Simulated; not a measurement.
# Timings for CH3AgI: PBE, CCSD(T) and more

CH3AgI (SMILES CI.[Ag+]) has 6 atoms, and is taken here with a charge of +1 and with spin multiplicity 1. A run at the CCSD(T)/def2-TZVPPD level (203 basis functions) finished in 1.7 min, on 4 threads of an Intel Xeon Platinum 8259CL (Cascade Lake). Every run below took under five minutes.

Neighbour distances: C–I 2.15 Å, C–H 1.08 to 1.09 Å. No bond of normal length joins Ag and CH3I, which come within 3.88 Å. Single points, run with an electronic-structure code. Settings: def2-TZVPPD (203 functions); core potential. Hardware for each run: 4 threads of an Intel Xeon Platinum 8259CL (Cascade Lake).

| Method | Energy (hartree) | Correlation energy (hartree) | HOMO–LUMO gap (eV) | Wall time | Notes |
| --- | --- | --- | --- | --- | --- |
| PBE-D4 | −484.29284 | – | – | 2.5 s |  |
| r²SCAN-D4 | −484.48346 | – | – | 3.3 s |  |
| B3LYP-D4 | −484.50987 | – | – | 2.7 s |  |
| PBE0-D4 | −484.31192 | – | 2.53 | 2.1 s |  |
| ωB97M-V | −484.24123 | – | – | 7.5 s |  |
| CCSD(T) | −483.48914 | −1.29666 | – | 1.7 min | 5 frozen orbitals |

At the same numerical settings on the same kind of machine, r²SCAN-D4 took about 1.3 times as long as PBE-D4, ωB97M-V about 3.1 times and CCSD(T) about 42 times.

The CCSD(T) run was launched with `dft run in.yaml --threads 4 --pin off --events-out ev --progress --plain --max-ram 9574MiB`.

Times are wall-clock times, each measured once on a shared host, where other jobs can slow it. The program was a development build of December 2026, and later builds may differ in speed. Unless noted, its times include a search for a lower state from other starts. The results hold for the settings shown, and need not be converged.
